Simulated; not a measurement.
How long does r²SCAN take for Ge2SiH6?

Ge2SiH6 has 9 atoms, and is taken here as neutral and with spin multiplicity 1. A run at the r²SCAN-D4/def2-SVP level (112 basis functions) finished in 1.4 s, on 2 threads of an Intel Xeon 6975P-C (Granite Rapids). Every run below took under ten seconds.

Neighbour distances: Ge–Ge 2.51 Å, Ge–Si 2.34 to 2.89 Å, Ge–H 1.52 to 1.60 Å, Si–H 1.48 Å. Single points, computed with an electronic-structure code. Each one ran with 2 threads of an Intel Xeon 6975P-C (Granite Rapids).

Method     Basis                     Energy (hartree)  HOMO–LUMO gap (eV)  Wall time  Notes
r²SCAN-D4  def2-SVP (112 functions)  −4446.38593       2.39                1.4 s      no search from other starts
HF         STO-3G (51 functions)     −4392.52041       –                   0.32 s

No ratio is drawn from the two times, since the runs differ in settings.

The r²SCAN-D4/def2-SVP run was launched with:
    dft run input.yaml --threads 2 --pin off --max-ram 4350MiB --events-out events.jsonl --progress --plain --runs-dir runs

Times are wall-clock times, each measured once on a shared host, where other jobs can slow it. The program was a development build of December 2026, and later builds may differ in speed. Unless noted, its times include a search for a lower state from other starts. Results belong to these settings; their convergence is not shown here.
